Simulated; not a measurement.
# AuCl at 2 levels of theory: results, times and hardware

The system is a crystal of composition AuCl. A relaxation of cell and atoms at the r²SCAN+rVV10 level (8 atoms, 4×4×4 k mesh) finished in 48 s, on 2 threads of an AMD EPYC 7R13 (Zen 3). Every run below took under a minute.

Starting cell: 8 atoms, space group P2_13, edges of 5.816 Å, angles of 90°, 24.60 Å³ per atom. Relaxation of cell and atoms, run with an electronic-structure code. Settings: plane waves to 500 eV with PAW; a 4×4×4 k mesh; no spin polarisation. r²SCAN+rVV10 took 48 s on 2 threads of an AMD EPYC 7R13 (Zen 3). Result: relaxed volume 23.86 Å³/atom, gap 0.90 eV.

Starting cell: 8 atoms, space group P2_13, edges of 5.905 Å, angles of 90°, 25.74 Å³ per atom. Relaxation of cell and atoms, run with an electronic-structure code. Settings: plane waves to 420 eV with PAW; a 4×4×4 k mesh; no spin polarisation. PBEsol took 37 s on 2 threads of an AMD EPYC 7R13 (Zen 3). Result: relaxed volume 24.60 Å³/atom, gap 0.61 eV.

The r²SCAN+rVV10 run was launched with `dft run input.yaml --threads 2 --pin off --max-ram 20275MiB --backend cpu --events-out ev --progress --plain --runs-dir out`.

Each time is the wall time of a single run on a host shared with other jobs, which makes it rough. The times of the program are those of a development build of December 2026. Gaps are read on the k mesh, which can miss the band edges. The results hold for the settings shown, and need not be converged.
